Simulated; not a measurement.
# Na3RhN6O12 at 3 levels of theory: results, times and hardware

The system is a periodic cell of composition Na3RhN6O12. A run at the HSE06 level (22 atoms, 2×2×2 k mesh) took 1.7 min, on 6 threads of an Intel Xeon Platinum 8488C (Sapphire Rapids). Every run below took under five minutes.

Cell: 22 atoms, space group R-3m, edges of 6.717 Å, angles of 72.5°, 12.19 Å³ per atom. Single points with forces, stress, DOS, Bader charges, populations and fields on a grid, run with an electronic-structure code. Settings: no spin polarisation. Hardware for each run: 6 threads of an Intel Xeon Platinum 8488C (Sapphire Rapids).

| Method | Basis | k mesh | Gap (eV) | Pressure (GPa) | Largest force (eV/Å) | Wall time | Notes |
| --- | --- | --- | --- | --- | --- | --- | --- |
| r²SCAN | PAW (an earlier set), 500 eV | 6×6×6 | 3.01 | 0.0 | 0.005 | 64 s | also bands on a path |
| HSE06 | PAW (an earlier set), 420 eV | 2×2×2 | 4.43 | −2.0 | 0.980 | 1.7 min | also bands on a path |
| PBE0 | PAW (an earlier set), 420 eV | 2×2×2 | 5.21 | −2.0 | 0.980 | 52 s |  |

No ratio to r²SCAN is drawn for HSE06 or PBE0, since the runs differ in settings.

Starting cell: 22 atoms, space group R-3m, edges of 6.747 Å, angles of 72.3°, 12.32 Å³ per atom. Relaxation of cell and atoms, run with an electronic-structure code. Settings: plane waves to 500 eV with PAW (an earlier set); a 4×4×4 k mesh; no spin polarisation. r²SCAN took 32 s on 6 threads of an Intel Xeon Platinum 8488C (Sapphire Rapids). Result: relaxed volume 12.19 Å³/atom, gap 3.02 eV.

The HSE06 run was launched with `dft run input.yaml --threads 6 --pin off --max-ram 14336MiB --backend cpu --events-out ev --progress --plain --runs-dir out`.

Times are wall-clock times, each measured once on a host shared with other jobs, which makes it rough. The program was a development build of December 2026, and later builds may differ in speed. Gaps are read on the k mesh, which can miss the band edges. Results belong to these settings; their convergence is not shown here.
